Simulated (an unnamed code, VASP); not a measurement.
# How long does r²SCAN take for CsCrCl3?

The system is a crystal of composition CsCrCl3. A run at the r²SCAN level (10 atoms, 3×3×3 k mesh) took 8.2 min in VASP, with 1 MPI rank on an Intel Xeon.

Cell: 10 atoms, space group P6_3/mmc, edges of 7.395, 7.395 and 6.173 Å, angles of 90°, 90° and 120°, 29.24 Å³ per atom. Single point with forces, stress and populations, computed with the unnamed code. Settings: plane waves to 420 eV with PAW; a 3×3×4 k mesh; spin-polarised; PBE. Result: no gap, pressure 0.1 GPa, largest force 0.022 eV/Å, net moment 8.00 μB.

Another cell: 10 atoms, space group P6_3/mmc, edges of 7.442, 7.442 and 6.367 Å, angles of 90°, 90° and 120°, 30.54 Å³ per atom. Single point with forces and stress, computed with VASP 6.6.1. Settings: plane waves to 520 eV with PAW (Cl, Cr_pv, Cs_sv); a 3×3×3 k mesh; no spin polarisation. r²SCAN took 8.2 min with 1 MPI rank on an Intel Xeon. Result: no gap, pressure −6.8 GPa, largest force 1.667 eV/Å.

The forces show that the atoms are well away from equilibrium. The time of r²SCAN includes a first step with PBE, which took 1.8 min.

Each step of the r²SCAN run was launched with `mpirun -np 1 vasp_std > vasp.out`.

Each time is the wall time of a single run on a shared host, where other jobs can slow it. The unnamed code was a development build of December 2026. The results hold for the settings shown, and need not be converged.
